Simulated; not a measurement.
Timings for Zr6: PBE, MP2 and more

Zr6 has 6 atoms, and is taken here with a charge of −1 and with spin multiplicity 6, which need not be its ground state. A run at the MP2/def2-TZVPD level (240 basis functions) took 17 s, on 4 threads of an AMD EPYC 9R45 (Zen 5), building on an earlier run. Every run below took under five minutes.

Neighbour distances: Zr–Zr 2.78 to 3.63 Å. Single points, computed with an electronic-structure code. Settings: def2-TZVPD (240 functions); unrestricted; no search from other starts; core potential; started from an earlier run. Hardware for each run: 4 threads of an AMD EPYC 9R45 (Zen 5).

Method      Energy (hartree)  Correlation energy (hartree)  Wall time  Notes
PBE-D4      −282.27943        –                             9.0 s
r²SCAN-D4   −282.25216        –                             40 s
PBE0-D4     −282.03551        –                             49 s
r²SCANh-D4  −282.14021        –                             66 s
MP2         −280.64276        −1.85776                      17 s       no frozen orbitals

No ratio to PBE-D4 is drawn for the higher levels, because of a start from an earlier run. The highest filled level lies above zero in at least one run, where the extra charge is then held only by the finite basis. ⟨S²⟩ of the unrestricted determinant reaches 13.99, against 8.75 for a pure spin state.

The MP2 run was launched with:
    dft run in.yaml --threads 4 --pin off --events-out ev --progress --plain --max-ram 4787MiB

Each time is the wall time of a single run on a host shared with other jobs, which makes it rough. The program was a development build of December 2026, and later builds may differ in speed. Results belong to these settings; their convergence is not shown here.
